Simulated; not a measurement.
# How long does PBE0 take for Li3H2?

Li3H2 has 5 atoms, and is taken here as neutral and with spin multiplicity 2. A run at the PBE0-D4/def2-TZVP level (54 basis functions) finished in 0.60 s, on 4 threads of an Arm Neoverse V1, building on an earlier run. Every run below took under ten seconds.

Neighbour distances: Li–Li 2.37 to 2.60 Å, Li–H 1.82 to 1.87 Å. Single points, computed with an electronic-structure code. Settings: def2-TZVP (54 functions); unrestricted; no search from other starts; started from an earlier run. Each one ran with 4 threads of an Arm Neoverse V1.

| Method | Energy (hartree) | Dipole (D) | Wall time | Notes |
| --- | --- | --- | --- | --- |
| PBE-D4 | −23.64339 | 0.66 | 0.65 s | also forces |
| r²SCAN-D4 | −23.69946 | – | 1.2 s |  |
| LC-ωPBE | −23.67311 | – | 1.2 s |  |
| PBE0-D4 | −23.65624 | – | 0.60 s |  |
| r²SCANh-D4 | −23.69811 | – | 1.2 s |  |

No ratio to PBE-D4 is drawn for the higher levels, since the runs differ in settings.

The PBE0-D4 run was launched with `dft run in.yaml --threads 4 --pin off --events-out ev --progress --plain --max-ram 3916MiB`.

Each time is the wall time of a single run on a host shared with other jobs, which makes it rough. The times of the program are those of a development build of December 2026. Results belong to these settings; their convergence is not shown here.
